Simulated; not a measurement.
# The cost of calculations on C3H11B2NS

C3H11B2NS (SMILES CNBCBSC) has 18 atoms, and is taken here as neutral and with spin multiplicity 1. A run at the CCSD(T)/def2-SVP level (157 basis functions) needed 49 s, on 4 threads of an Arm Neoverse V1.

Neighbour distances include: C–S 1.83 Å, B–S 1.78 Å, C–N 1.45 Å, B–N 1.40 Å. Single points, computed with an electronic-structure code. Each run used 4 threads of an Arm Neoverse V1.
- MP2 (def2-TZVPP, 382 functions; 11 frozen orbitals): 12 s; energy −622.64236 hartree, correlation energy −1.11965 hartree
- CCSD(T) (def2-SVP, 157 functions; 11 frozen orbitals): 49 s; energy −622.16263 hartree, correlation energy −1.02163 hartree

No cost ratio is given, since the runs differ in settings.

Another geometry was used too. Neighbour distances include: C–S 1.83 Å, B–S 1.77 Å, C–N 1.44 Å, B–N 1.38 Å. Single point, computed with an electronic-structure code. Settings: def2-SVP (157 functions); no search from other starts. r²SCAN-D4 took 2.5 s on 4 threads of an Arm Neoverse V1. Result: energy −623.19479 hartree.

The CCSD(T)/def2-SVP run was launched with `dft run input.yaml --threads 4 --pin off --max-ram 7830MiB --events-out events.jsonl --progress --plain --runs-dir runs`.

Each time is the wall time of a single run on a host shared with other jobs, which makes it rough. The times of the program are those of a development build of December 2026. Unless noted, its times include a search for a lower state from other starts. Results belong to these settings; their convergence is not shown here.
